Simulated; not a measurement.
# The cost of calculations on C6H21GaN2

C6H21GaN2 has 30 atoms, and is taken here as neutral and with spin multiplicity 1. A run at the RPA@PBE/def2-SVP level (249 basis functions) took 18 s, on 4 threads of an Arm Neoverse V2, building on an earlier run. Every run below took under a minute.

Neighbour distances: Ga–N 2.35 Å, C–N 1.46 Å, Ga–H 1.61 Å, C–H 1.11 to 1.12 Å. Single points, computed with an electronic-structure code. Settings: no search from other starts. Hardware for each run: 4 threads of an Arm Neoverse V2.

| Method | Basis | Energy (hartree) | Correlation energy (hartree) | HOMO–LUMO gap (eV) | Wall time | Notes |
| --- | --- | --- | --- | --- | --- | --- |
| PBE-D4 | def2-SVP (249 functions) | −2274.34648 | – | 5.87 | 4.4 s | started from an earlier run |
| r²SCAN-D4 | def2-TZVP (422 functions) | −2275.51558 | – | 6.32 | 17 s | started from an earlier run |
| HF | STO-3G (79 functions) | −2245.00322 | – | 15.19 | 0.80 s |  |
| PBE0-D4 | def2-SVP (249 functions) | −2274.45351 | – | 8.05 | 8.5 s | started from an earlier run |
| PBE-QIDH | def2-TZVP (422 functions) | −2274.65525 | – | – | 32 s | 17 frozen orbitals; started from an earlier run |
| MP2 | def2-SVP (249 functions) | −2272.52415 | −1.47966 | – | 8.5 s | 17 frozen orbitals; started from an earlier run |
| RPA@PBE | def2-SVP (249 functions) | −2273.40431 | −2.45267 | – | 18 s | 17 frozen orbitals; started from an earlier run |

No ratio to PBE-D4/def2-SVP is drawn for the higher levels, because of different settings or a start from an earlier run.

The RPA@PBE/def2-SVP run was launched with `dft run in.yaml --threads 4 --pin off --events-out ev --progress --plain --max-ram 6963MiB`.

Times are wall-clock times, each measured once on a host shared with other jobs, which makes it rough. The times of the program are those of a development build of December 2026. The results hold for the settings shown, and need not be converged.
